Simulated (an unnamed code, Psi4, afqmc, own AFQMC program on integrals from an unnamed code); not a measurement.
# HCl at 22 levels of theory: results, times and hardware

HCl has 2 atoms, and is taken here with a charge of +1 and with spin multiplicity 2. A run at the CCSDTQ/cc-pVTZ level (48 basis functions) finished in 12 s in the unnamed code, on one NVIDIA H100 GPU and 2 threads of an AMD EPYC 7R13 (Zen 3).

Neighbour distances: Cl–H 1.28 Å. Single points, run with the unnamed code.

| Method | Basis | Energy (hartree) | Correlation energy (hartree) | Wall time | Hardware | Notes |
| --- | --- | --- | --- | --- | --- | --- |
| PBE | cc-pVTZ (48 functions) | −460.16682 | – | 0.45 s | 1 thread, AMD EPYC 7R13 (Zen 3) | unrestricted |
| r²SCAN | cc-pVTZ (48 functions) | −460.32507 | – | 1.9 s | 1 thread, Arm Neoverse V1 | unrestricted |
| HF | cc-pVTZ (48 functions) | −459.68332 | – | 0.16 s | 1 thread, AMD EPYC 7R13 (Zen 3) | unrestricted |
| B3LYP | cc-pVTZ (48 functions) | −460.37402 | – | 0.39 s | 1 thread, AMD EPYC 7R13 (Zen 3) | unrestricted |
| BHLYP | cc-pVTZ (48 functions) | −460.36251 | – | 0.39 s | 1 thread, AMD EPYC 7R13 (Zen 3) | unrestricted |
| ωB97M-V | cc-pVTZ (48 functions) | −460.33016 | – | 2.0 s | 1 thread, Arm Neoverse V1 | unrestricted |
| B2PLYP | cc-pVTZ (48 functions) | −460.22928 | – | 0.49 s | 1 thread, AMD EPYC 7R13 (Zen 3) | 5 frozen orbitals; unrestricted |
| MP2 | aug-cc-pVDZ (36 functions) | −459.79508 | −0.12924 | 0.42 s | 1 thread, Arm Neoverse V1 | no frozen orbitals; unrestricted |
| RPA@PBE | cc-pVTZ (48 functions) | −459.97569 | −0.30155 | 0.70 s | 1 thread, AMD EPYC 7R13 (Zen 3) | 5 frozen orbitals; unrestricted |
| CCSD(T) | cc-pVTZ (48 functions) | −459.87456 | −0.19124 | 1.4 s | 1 thread, AMD EPYC 7R13 (Zen 3) | 5 frozen orbitals; unrestricted; also forces |
| CCSD(T) | def2-QZVPP (100 functions) | −459.89672 | −0.20755 | 4.8 s | 1 thread, Arm Neoverse V1 | 5 frozen orbitals; unrestricted |
| CCSDT(Q) | cc-pVTZ (48 functions) | −459.87545 | −0.19212 | 16 s | 1 thread, AMD EPYC 7R13 (Zen 3) | 5 frozen orbitals; unrestricted |
| CCSDTQ | cc-pVDZ (23 functions) | −459.80413 | −0.13978 | 12 s | 1 thread, Arm Neoverse V1 | 5 frozen orbitals; unrestricted |
| CCSDTQ | cc-pVTZ (48 functions) | −459.87543 | −0.19821 | 12 s | 1 × NVIDIA H100 + 2 threads, AMD EPYC 7R13 (Zen 3) | 5 frozen orbitals; restricted open-shell |
| full CI | cc-pVDZ (23 functions) | −459.80411 | – | 4.5 s | 1 thread, Arm Neoverse V1 | 5 frozen orbitals; restricted open-shell |

No ratio to PBE/cc-pVTZ is drawn for the higher levels, because of different hardware or settings or searches for a lower state. CCSDT(Q)/cc-pVTZ lies 0.89 millihartree below CCSD(T)/cc-pVTZ.

Neighbour distances at the start: Cl–H 1.32 Å. Geometry optimisations, run with the unnamed code. Settings: def2-TZVPP (56 functions); unrestricted. Each run used 1 thread of an AMD EPYC (Zen 3).

| Method | Energy (hartree) | Correlation energy (hartree) | Wall time | Notes |
| --- | --- | --- | --- | --- |
| PBE-D4 | −460.16257 | – | 10 s |  |
| r²SCAN-D4 | −460.32020 | – | 24 s |  |
| B3LYP-D4 | −460.36888 | – | 11 s |  |
| B2PLYP | −460.22327 | – | 22 s | 5 frozen orbitals |
| MP2 | −459.83745 | −0.16119 | 11 s | 5 frozen orbitals |

No ratio to PBE-D4 is drawn for the higher levels, because of different settings or possibly different numbers of steps. A busy host probably lengthened the runs of r²SCAN-D4 and B3LYP-D4.

Neighbour distances: Cl–H 1.28 Å. Single point, computed with afqmc (an in-house AFQMC program). Settings: cc-pVTZ (48 functions); unrestricted; 7 correlated electrons; integrals made beforehand. AFQMC/HF (phaseless, with the HF trial state; statistical error 1.49 millihartree) result: energy −459.87581 hartree.

Neighbour distances: Cl–H 1.28 Å. Single points, computed with Psi4 1.11. Settings: def2-TZVPPD (68 functions); unrestricted.

| Method | Energy (hartree) | Correlation energy (hartree) | Notes |
| --- | --- | --- | --- |
| revPBE | −460.27209 | – |  |
| M06-L | −460.34474 | – |  |
| HF | −459.67644 | – |  |
| CAM-B3LYP | −460.36417 | – |  |
| DSD-PBEP86 | −460.03767 | – | 5 frozen orbitals; density fitting for correlation |
| MP2 | −459.83798 | −0.16154 | 5 frozen orbitals |
| MP3 | −459.86119 | −0.18475 | 5 frozen orbitals |
| CCSD(T) | −459.86970 | −0.19326 | 5 frozen orbitals |

MP2 gives 84 % of the correlation energy of CCSD(T).

The CCSDTQ/cc-pVTZ run was launched with `dft run in.yaml --threads 2 --pin off --events-out ev --progress --plain --max-ram 16896MiB --backend cuda --devices 0, --max-vram 18GiB`.

Times are wall-clock times, each measured once on a shared host, where other jobs can slow it. Other jobs may have used the GPU too. The times of the unnamed code are those of a development build of December 2026. Unless noted, its times include a search for a lower state from other starts. The results hold for the settings shown, and need not be converged.
